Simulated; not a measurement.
# The cost of calculations on C3H7FGeO2

C3H7FGeO2 (SMILES C=C([O][GeH3])OCF) has 14 atoms, and is taken here as neutral and with spin multiplicity 1. A run at the CCSD(T)/def2-SVP level (151 basis functions) took 51 s, on 4 threads of an Arm Neoverse V1. Every run below took under a minute.

Neighbour distances include: Ge–O 1.83 Å, C–F 1.35 Å, C–O 1.33 to 1.40 Å, C–C 1.35 Å. Single points, run with an electronic-structure code. Each one ran with 4 threads of an Arm Neoverse V1.

| Method | Basis | Energy (hartree) | Correlation energy (hartree) | Wall time | Notes |
| --- | --- | --- | --- | --- | --- |
| MP2 | def2-TZVPP (332 functions) | −2443.80725 | −1.46179 | 9.6 s | 15 frozen orbitals |
| CCSD(T) | def2-SVP (151 functions) | −2442.89723 | −1.25717 | 51 s | 15 frozen orbitals |

No cost ratio is given, since the runs differ in settings.

Another geometry was used too. Neighbour distances include: Ge–O 1.80 Å, C–F 1.35 Å, C–O 1.33 to 1.39 Å, C–C 1.32 Å. Single point, computed with an electronic-structure code. Settings: def2-SVP (151 functions); no search from other starts. r²SCAN-D4 took 2.1 s on 4 threads of an Arm Neoverse V1. Result: energy −2445.06305 hartree.

The CCSD(T)/def2-SVP run was launched with `dft run input.yaml --threads 4 --pin off --max-ram 7830MiB --events-out events.jsonl --progress --plain --runs-dir runs`.

Each time is the wall time of a single run on a shared host, where other jobs can slow it. The times of the program are those of a development build of December 2026. Unless noted, its times include a search for a lower state from other starts. The results hold for the settings shown, and need not be converged.
